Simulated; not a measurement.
# Si9C9F2 at 2 levels of theory: results, times and hardware

The system is a slab of composition Si9C9F2. A run at the HSE06 level (20 atoms, 4×4×1 k mesh) took 1.9 min, on 7 threads of an Arm Neoverse V2. Every run below took under five minutes.

Cell: 20 atoms, edges of 3.081, 3.081 and 36.252 Å, angles of 90°, 90° and 120°. Single points with forces, populations and analysis of states, run with an electronic-structure code. Settings: a 4×4×1 k mesh; no spin polarisation. Hardware for each run: 7 threads of an Arm Neoverse V2.
- r²SCAN (plane waves to 500 eV with PAW): 9.9 s; gap 1.07 eV, largest force 0.479 eV/Å
- HSE06 (plane waves to 420 eV with PAW): 1.9 min; gap 1.74 eV, largest force 0.459 eV/Å

No ratio is drawn from the two times, since the runs differ in settings.

The HSE06 run was launched with `dft run in.yaml --threads 7 --pin off --max-ram 13300MiB --runs-dir r --events-out ev --progress --plain`.

Each time is the wall time of a single run on a shared host, where other jobs can slow it. The times of the program are those of a development build of December 2026. Gaps lie between the cell's highest filled and lowest empty level on the k mesh. Results belong to these settings; their convergence is not shown here.
